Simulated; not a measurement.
# Timings for In5As4: PBE and PBE0

In5As4 has 9 atoms, and is taken here with a charge of −1 and with spin multiplicity 1. A run at the PBE0-D4/def2-SVP level (258 basis functions) needed 24 s, on 4 threads of an Arm Neoverse V1.

Neighbour distances: In–In 3.28 to 3.48 Å, In–As 2.71 to 3.24 Å, As–As 2.43 to 2.61 Å. Single points, run with an electronic-structure code. Settings: def2-SVP (258 functions); no search from other starts; core potential. Hardware for each run: 4 threads of an Arm Neoverse V1.
- PBE-D4 (started from an earlier run): 11 s; energy −9892.22161 hartree, HOMO–LUMO gap 1.02 eV
- PBE0-D4: 24 s; energy −9892.43788 hartree, HOMO–LUMO gap 2.11 eV

No cost ratio is given, since the runs differ in settings.

The PBE0-D4 run was launched with `dft run in.yaml --threads 4 --pin off --events-out ev --progress --plain --max-ram 6963MiB`.

Each time is the wall time of a single run on a host shared with other jobs, which makes it rough. The program was a development build of December 2026, and later builds may differ in speed. Results belong to these settings; their convergence is not shown here.
